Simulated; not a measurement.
NiAs2H8 at 3 levels of theory: results, times and hardware

NiAs2H8 has 11 atoms, and is taken here with a charge of +1 and with spin multiplicity 2. A run at the PBE0-D4/def2-TZVP level (189 basis functions) finished in 14 s, on 4 threads of an Arm Neoverse V1, building on an earlier run. Every run below took under a minute.

Neighbour distances: Ni–As 2.20 Å, As–H 1.51 to 1.52 Å, Ni–H 1.51 Å. Single points, run with an electronic-structure code. Settings: def2-TZVP (189 functions); unrestricted; no search from other starts; started from an earlier run. Hardware for each run: 4 threads of an Arm Neoverse V1.

Method     Energy (hartree)  Wall time
PBE-D4     −5983.67231       7.5 s
r²SCAN-D4  −5984.56157       16 s
PBE0-D4    −5983.79500       14 s

No ratio to PBE-D4 is drawn for r²SCAN-D4 or PBE0-D4, because of a start from an earlier run.

The PBE0-D4 run was launched with:
    dft run in.yaml --threads 4 --pin off --events-out ev --progress --plain --max-ram 3916MiB

Times are wall-clock times, each measured once on a shared host, where other jobs can slow it. The program was a development build of December 2026, and later builds may differ in speed. Results belong to these settings; their convergence is not shown here.
